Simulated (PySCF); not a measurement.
# C3H2OS at 2 levels of theory: results, times and hardware

C3H2OS (SMILES S=C1C=CO1) has 7 atoms, and is taken here as neutral and with spin multiplicity 1. A run at the TPSSh-D4/6-31+G* level (103 basis functions) took 17 s in PySCF, on 1 thread of an Arm Neoverse V2. Every run below took under a minute.

Neighbour distances: C–S 1.60 Å, C–O 1.41 Å, C–C 1.34 to 1.47 Å, C–H 1.07 Å. The geometry need not be a minimum. Single points, run with PySCF 2.14.0. Settings: Cartesian functions. Hardware for each run: 1 thread of an Arm Neoverse V2.

| Method | Basis | Energy (hartree) | HOMO–LUMO gap (eV) | Dipole (D) | Wall time | Notes |
| --- | --- | --- | --- | --- | --- | --- |
| TPSSh-D4 | 6-31+G* (103 functions) | −588.86836 | 3.35 | 3.14 | 17 s | density fitting with cc-pvdz-jkfit |
| X3LYP-D3(0) | 4-31G (53 functions) | −587.99283 | 4.19 | 3.10 | 4.5 s | density fitting with cc-pvqz-jkfit |

No ratio is drawn from the two times, since the runs differ in settings.

The TPSSh-D4/6-31+G* run was launched with `OMP_NUM_THREADS=1 python run.py`.

Each time is the wall time of a single run on a shared host, where other jobs can slow it. The results hold for the settings shown, and need not be converged.
